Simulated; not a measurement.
# Timings for C40H36N6Si2: PBE, PBE0 and more

C40H36N6Si2 (SMILES C[Si](C)(C)C#Cc1ccc(-c2ccc(-c3ccc(-c4ccc(-c5ccc(-c6ccc(C#C[Si](C)(C)C)nc6)nc5)nc4)nc3)nc2)nc1) has 84 atoms, and is taken here as neutral and with spin multiplicity 1. A run at the PBE0-D4/def2-SVP level (860 basis functions) needed 16 s, on one NVIDIA H100 GPU and 4 threads of an AMD EPYC 7R13 (Zen 3), building on an earlier run.

Neighbour distances: Si–C 1.85 to 1.88 Å, C–N 1.32 to 1.35 Å, C–C 1.23 to 1.48 Å, C–H 1.09 to 1.10 Å. Single points, computed with an electronic-structure code. Settings: def2-SVP (860 functions); no search from other starts; density fitting; started from an earlier run. Hardware for each run: one NVIDIA H100 GPU and 4 threads of an AMD EPYC 7R13 (Zen 3).

| Method | Energy (hartree) | HOMO–LUMO gap (eV) | Dipole (D) | Wall time | Notes |
| --- | --- | --- | --- | --- | --- |
| PBE-D4 | −2449.38764 | 2.18 | – | 10 s |  |
| r²SCAN-D4 | −2450.81364 | 2.36 | 9.01 | 14 s | also forces |
| PBE0-D4 | −2449.58497 | 3.61 | 9.32 | 16 s | also forces |

No ratio to PBE-D4 is drawn for r²SCAN-D4 or PBE0-D4, since the runs differ in settings.

The PBE0-D4 run was launched with `dft run in.yaml --threads 4 --pin off --events-out ev --progress --plain --max-ram 66560MiB --backend cuda --devices 0, --max-vram 37GiB`.

Times are wall-clock times, each measured once on a shared host, where other jobs can slow it. Other jobs may have used the GPU too. The times of the program are those of a development build of December 2026. The results hold for the settings shown, and need not be converged.
